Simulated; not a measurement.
# How long does r²SCAN take for YCuS2?

The system is a crystal of composition YCuS2. A relaxation of cell and atoms at the r²SCAN+rVV10 level (8 atoms, 6×6×2 k mesh) needed 68 s, on 4 threads of an Arm Neoverse V1. Every run below took under five minutes.

Starting cell: 8 atoms, space group P4/nmm, edges of 3.667, 3.667 and 11.067 Å, angles of 90°, 18.60 Å³ per atom. Relaxation of cell and atoms, computed with an electronic-structure code. Further output: fields on a grid. Settings: plane waves to 500 eV with PAW; a 6×6×2 k mesh; no spin polarisation. r²SCAN+rVV10 took 68 s on 4 threads of an Arm Neoverse V1. Result: relaxed volume 19.31 Å³/atom, no gap.

Starting cell: 8 atoms, space group P1, edges of 3.700, 3.707 and 11.057 Å, angles of 89.9°, 89.3° and 90.1°, 18.96 Å³ per atom. Relaxation of cell and atoms, run with an electronic-structure code. Further output: fields on a grid. Settings: plane waves to 420 eV with PAW; a 6×6×2 k mesh; no spin polarisation. PBEsol took 4.2 min on 4 threads of an Arm Neoverse V1. Result: relaxed volume 18.51 Å³/atom, no gap.

The r²SCAN+rVV10 run was launched with `dft run input.yaml --threads 4 --pin off --max-ram 4608MiB --backend cpu --events-out ev --progress --plain --runs-dir out`.

Times are wall-clock times, each measured once on a host shared with other jobs, which makes it rough. The times of the program are those of a development build of December 2026. Results belong to these settings; their convergence is not shown here.
